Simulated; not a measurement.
# GeNO at 11 levels of theory: results, times and hardware

GeNO has 3 atoms, and is taken here with a charge of +1 and with spin multiplicity 5, which need not be its ground state. A run at the CCSDT(Q)/cc-pVDZ level (55 basis functions) needed 92 s, on 1 thread of an Arm Neoverse V1. Every run below took under five minutes.

Neighbour distances: Ge–O 1.65 Å, Ge–N 2.01 Å. Single points, computed with an electronic-structure code.

| Method | Basis | Energy (hartree) | Correlation energy (hartree) | Wall time | Hardware | Notes |
| --- | --- | --- | --- | --- | --- | --- |
| PBE | cc-pVDZ (55 functions) | −2205.94324 | – | 8.0 s | 1 thread, Arm Neoverse V1 | unrestricted |
| r²SCAN | cc-pVDZ (55 functions) | −2206.32407 | – | 29 s | 1 thread, Arm Neoverse V1 | unrestricted; also forces |
| HF | cc-pVDZ (55 functions) | −2204.22653 | – | 6.0 s | 1 thread, Arm Neoverse V1 | unrestricted |
| B3LYP | cc-pVDZ (55 functions) | −2206.43761 | – | 5.0 s | 1 thread, Arm Neoverse V1 | unrestricted |
| CAM-B3LYP | cc-pVDZ (55 functions) | −2206.46408 | – | 6.0 s | 1 thread, Arm Neoverse V1 | unrestricted |
| r²SCAN0 | cc-pVDZ (55 functions) | −2206.28814 | – | 15 s | 1 thread, Arm Neoverse V1 | unrestricted |
| B2PLYP | cc-pVDZ (55 functions) | −2205.87243 | – | 10 s | 1 thread, Arm Neoverse V1 | 16 frozen orbitals; unrestricted |
| MP2 | cc-pVDZ (55 functions) | −2204.51533 | −0.28880 | 10 s | 1 thread, Arm Neoverse V1 | 11 frozen orbitals; unrestricted |
| RPA@PBE | cc-pVDZ (55 functions) | −2204.69536 | −0.55579 | 9.5 s | 1 thread, Arm Neoverse V1 | 16 frozen orbitals; unrestricted |
| CCSD(T) | def2-TZVPP (110 functions) | −2204.71440 | −0.41905 | 25 s | 1 × NVIDIA H100 + 2 threads, AMD EPYC 7R13 (Zen 3) | 16 frozen orbitals; restricted open-shell |
| CCSDT(Q) | cc-pVDZ (55 functions) | −2204.55158 | −0.32503 | 92 s | 1 thread, Arm Neoverse V1 | 16 frozen orbitals; unrestricted |

No ratio to PBE/cc-pVDZ is drawn for the higher levels, because of different hardware or settings or searches for a lower state. The T1 diagnostic reaches 0.096, so coupled cluster is less dependable here than usual. A busy host probably lengthened the run of CCSD(T)/def2-TZVPP.

The CCSDT(Q)/cc-pVDZ run was launched with `dft run in.yaml --threads 1 --pin off --events-out ev --progress --plain --max-ram 2393MiB`.

Each time is the wall time of a single run on a shared host, where other jobs can slow it. Other jobs may have used the GPU too. The program was a development build of December 2026, and later builds may differ in speed. Unless noted, its times include a search for a lower state from other starts. The results hold for the settings shown, and need not be converged.
